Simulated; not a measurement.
# The cost of calculations on Cs3CrF7

The system is a periodic cell of composition Cs3CrF7. A run at the r²SCAN level (22 atoms, 4×4×5 k mesh) needed 22 s, on 6 threads of an Intel Xeon 6975P-C (Granite Rapids).

Starting cell: 22 atoms, space group P4/mbm, edges of 8.518, 8.518 and 6.375 Å, angles of 90°, 21.03 Å³ per atom. Relaxation of cell and atoms, computed with an electronic-structure code. Further output: populations. Settings: plane waves to 420 eV with PAW; a 2×2×4 k mesh; spin-polarised. PBE took 18 min on 1 thread of an Arm Neoverse V1. Result: relaxed volume 21.23 Å³/atom, no gap, net moment 4.00 μB.

Another cell: 22 atoms, space group P4/mbm, edges of 8.390, 8.390 and 6.247 Å, angles of 90°, 19.99 Å³ per atom. Single point with forces, stress and fields on a grid, computed with an electronic-structure code. Settings: plane waves to 500 eV with PAW (an earlier set); a 4×4×5 k mesh; no spin polarisation. r²SCAN took 22 s on 6 threads of an Intel Xeon 6975P-C (Granite Rapids). Result: no gap, pressure −2.5 GPa, largest force 1.010 eV/Å.

The forces show that the atoms are well away from equilibrium.

The r²SCAN run was launched with `dft run input.yaml --threads 6 --pin off --max-ram 14336MiB --backend cpu --events-out ev --progress --plain --runs-dir out`.

Times are wall-clock times, each measured once on a shared host, where other jobs can slow it. The times of the program are those of a development build of December 2026. With spin, its times can include a search for a lower state. The results hold for the settings shown, and need not be converged.
